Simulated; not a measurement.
# What PBE and r²SCAN cost for Ag13

Ag13 has 13 atoms, and is taken here with a charge of +1 and with spin multiplicity 1. A run at the r²SCAN-D4/def2-SVP level (403 basis functions) took 72 s, on 6 threads of an Intel Xeon at 2.5 GHz, building on an earlier run. Every run below took under five minutes.

Neighbour distances: Ag–Ag 2.74 to 3.11 Å. Single points, run with an electronic-structure code. Settings: def2-SVP (403 functions); no search from other starts; core potential; started from an earlier run. Each run used 6 threads of an Intel Xeon at 2.5 GHz.
- PBE-D4 (also forces): 42 s; energy −1910.94683 hartree, HOMO–LUMO gap 1.07 eV
- r²SCAN-D4: 72 s; energy −1911.42413 hartree, HOMO–LUMO gap 1.16 eV

No cost ratio is given, since the runs differ in settings.

The r²SCAN-D4 run was launched with `dft run in.yaml --threads 6 --pin off --events-out ev --progress --plain --max-ram 7833MiB`.

Each time is the wall time of a single run on a host shared with other jobs, which makes it rough. The times of the program are those of a development build of December 2026. The results hold for the settings shown, and need not be converged.
